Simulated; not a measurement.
# The cost of calculations on Ta2O4

Ta2O4 has 6 atoms, and is taken here with a charge of +1 and with spin multiplicity 2. A run at the CCSD(T)/def2-SVP level (120 basis functions) needed 2.4 min, on 4 threads of an Arm Neoverse V2, building on an earlier run.

Neighbour distances: Ta–Ta 2.73 Å, Ta–O 1.71 to 1.94 Å. Single points, computed with an electronic-structure code. Settings: unrestricted; no search from other starts; core potential; started from an earlier run. Each run used 4 threads of an Arm Neoverse V2.

| Method | Basis | Energy (hartree) | Correlation energy (hartree) | Wall time | Notes |
| --- | --- | --- | --- | --- | --- |
| PBE-D4 | def2-TZVP (204 functions) | −414.82168 | – | 4.4 s | also forces |
| revPBE-D4 | def2-TZVP (204 functions) | −415.09819 | – | 4.0 s |  |
| r²SCAN-D4 | def2-TZVP (204 functions) | −414.95869 | – | 11 s |  |
| HSE06-D4 | def2-TZVP (204 functions) | −414.66495 | – | 7.5 s |  |
| PBE0-D4 | def2-TZVP (204 functions) | −414.67783 | – | 8.5 s |  |
| MP2 | def2-TZVP (204 functions) | −413.93494 | −1.66350 | 7.5 s | 4 frozen orbitals |
| RPA@PBE | def2-TZVP (204 functions) | −414.48490 | −2.34389 | 11 s | 4 frozen orbitals |
| CCSD(T) | def2-SVP (120 functions) | −413.19549 | −1.34728 | 2.4 min | 4 frozen orbitals |

No ratio to PBE-D4/def2-TZVP is drawn for the higher levels, since the runs differ in settings. The T1 diagnostic reaches 0.047, so coupled cluster is less dependable here than usual.

The CCSD(T)/def2-SVP run was launched with `dft run in.yaml --threads 4 --pin off --events-out ev --progress --plain --max-ram 4787MiB`.

Each time is the wall time of a single run on a host shared with other jobs, which makes it rough. The times of the program are those of a development build of December 2026. The results hold for the settings shown, and need not be converged.
